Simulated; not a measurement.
# Timings for CH4F2O2Si: PBE, CCSD(T) and more

CH4F2O2Si (SMILES O[Si](O)(F)CF) has 10 atoms, and is taken here as neutral and with spin multiplicity 1. A run at the CCSD(T)/def2-TZVPP level (253 basis functions) finished in 5.5 min, on 4 threads of an Arm Neoverse V1. Every run below took under ten minutes.

Neighbour distances include: Si–F 1.59 Å, Si–O 1.62 to 1.63 Å, Si–C 1.87 Å, C–F 1.40 Å. Single points, computed with an electronic-structure code. Each one ran with 4 threads of an Arm Neoverse V1.

| Method | Basis | Energy (hartree) | Correlation energy (hartree) | HOMO–LUMO gap (eV) | Dipole (D) | Wall time | Notes |
| --- | --- | --- | --- | --- | --- | --- | --- |
| PBE-D4 | def2-TZVPP (253 functions) | −679.95815 | – | 6.93 | 1.43 | 2.9 s | also forces |
| r²SCAN-D4 | def2-TZVPP (253 functions) | −680.30523 | – | 7.81 | 1.48 | 6.0 s | also forces |
| B3LYP-D4 | def2-TZVPP (253 functions) | −680.53914 | – | 8.83 | 1.50 | 6.0 s | also forces |
| PBE0-D4 | def2-TZVPP (253 functions) | −679.99030 | – | 9.46 | – | 3.7 s |  |
| ωB97X-V | def2-TZVPP (253 functions) | −680.32929 | – | 13.84 | – | 9.5 s |  |
| B2PLYP | def2-TZVPP (253 functions) | −680.15455 | – | – | – | 7.0 s | 10 frozen orbitals |
| MP2 | def2-QZVPP (475 functions) | −679.50420 | −1.36779 | – | – | 33 s | 10 frozen orbitals |
| CCSD(T) | def2-TZVPP (253 functions) | −679.42775 | −1.31936 | – | – | 5.5 min | 10 frozen orbitals |

At the same numerical settings on the same kind of machine, r²SCAN-D4/def2-TZVPP took about 2.1 times as long as PBE-D4/def2-TZVPP, and B3LYP-D4/def2-TZVPP about 2.1 times. No ratio to PBE-D4/def2-TZVPP is drawn for the other higher levels, since the runs differ in settings.

The CCSD(T)/def2-TZVPP run was launched with `dft run in.yaml --threads 4 --pin off --events-out ev --progress --plain --max-ram 10444MiB`.

Each time is the wall time of a single run on a host shared with other jobs, which makes it rough. The program was a development build of December 2026, and later builds may differ in speed. Unless noted, its times include a search for a lower state from other starts. The results hold for the settings shown, and need not be converged.
